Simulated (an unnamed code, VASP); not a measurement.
# What PBE and r²SCAN cost for As2O5

The system is a periodic cell of composition As2O5. A run at the r²SCAN level (28 atoms, 3×3×5 k mesh) finished in 72 s in the unnamed code, on 1 thread of an Intel Xeon 6975P-C (Granite Rapids).

Cell: 28 atoms, space group P4_32_12, edges of 8.618, 8.618 and 4.634 Å, angles of 90°, 12.29 Å³ per atom. Single points with forces, stress, populations and field gradients, computed with the unnamed code. Settings: a 3×3×5 k mesh; no spin polarisation. Each one ran with 1 thread of an Intel Xeon 6975P-C (Granite Rapids).
- PBE (plane waves to 420 eV with PAW): 42 s; gap 1.82 eV, pressure 7.0 GPa, largest force 0.515 eV/Å
- r²SCAN (plane waves to 500 eV with PAW; also fields on a grid): 72 s; gap 2.40 eV, pressure −1.0 GPa, largest force 0.284 eV/Å

No cost ratio is given, since the runs differ in settings.

The cell is the same as above. Single point with forces, stress and field gradients, computed with VASP 6.6.1. Settings: plane waves to 520 eV with PAW (As, O); a 3×3×5 k mesh; no spin polarisation. r²SCAN result: gap 2.35 eV, pressure 0.3 GPa, largest force 0.029 eV/Å.

The r²SCAN (unnamed code) run was launched with `dft run input.yaml --threads 1 --pin off --max-ram 2560MiB --backend cpu --events-out ev --progress --plain --runs-dir out`.

Times are wall-clock times, each measured once on a host shared with other jobs, which makes it rough. The unnamed code was a development build of December 2026, and later builds may differ in speed. Gaps are read on the k mesh, which can miss the band edges. The results hold for the settings shown, and need not be converged.
